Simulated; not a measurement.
# CH6AlNOSSi: results and run times by method

CH6AlNOSSi has 12 atoms, and is taken here as neutral and with spin multiplicity 1. A run at the CCSD(T)/def2-TZVPP level (303 basis functions) took 12 s, on one NVIDIA H100 GPU and 2 threads of an AMD EPYC 7R13 (Zen 3).

Neighbour distances include: Si–S 2.16 Å, Al–S 2.20 Å, Al–Si 2.54 Å, Si–O 1.65 Å. Single points, run with an electronic-structure code. Each run used one NVIDIA H100 GPU and 2 threads of an AMD EPYC 7R13 (Zen 3).

| Method | Basis | Energy (hartree) | Correlation energy (hartree) | HOMO–LUMO gap (eV) | Dipole (D) | Wall time | Notes |
| --- | --- | --- | --- | --- | --- | --- | --- |
| PBE-D4 | def2-TZVPP (303 functions) | −1101.42822 | – | 4.77 | 5.10 | 15 s | also forces |
| r²SCAN-D4 | def2-TZVPP (303 functions) | −1101.91630 | – | 5.67 | 5.14 | 11 s | also forces |
| PBE0-D4 | def2-TZVPP (303 functions) | −1101.52265 | – | 6.81 | – | 9.6 s |  |
| ωB97M-V | def2-TZVPP (303 functions) | −1101.96309 | – | 10.39 | 5.04 | 14 s | also forces |
| ωB97X-V | def2-TZVPP (303 functions) | −1101.88112 | – | 11.01 | – | 11 s |  |
| B2PLYP | def2-TZVPP (303 functions) | −1101.58896 | – | – | – | 8.0 s | 18 frozen orbitals |
| MP2 | def2-QZVPP (561 functions) | −1100.42722 | −1.05962 | – | – | 9.0 s | 18 frozen orbitals |
| CCSD(T) | def2-TZVPP (303 functions) | −1100.40516 | −1.07288 | – | – | 12 s | 18 frozen orbitals |

No ratio to PBE-D4/def2-TZVPP is drawn for the higher levels, because of different settings or a GPU on a shared host. A busy host probably lengthened the runs of PBE-D4/def2-TZVPP, r²SCAN-D4/def2-TZVPP and PBE0-D4/def2-TZVPP.

The CCSD(T)/def2-TZVPP run was launched with `dft run in.yaml --threads 2 --pin off --events-out ev --progress --plain --max-ram 32768MiB --backend cuda --devices 0, --max-vram 18GiB`.

Each time is the wall time of a single run on a shared host, where other jobs can slow it. Other jobs may have used the GPU too. The program was a development build of December 2026, and later builds may differ in speed. Unless noted, its times include a search for a lower state from other starts. Results belong to these settings; their convergence is not shown here.
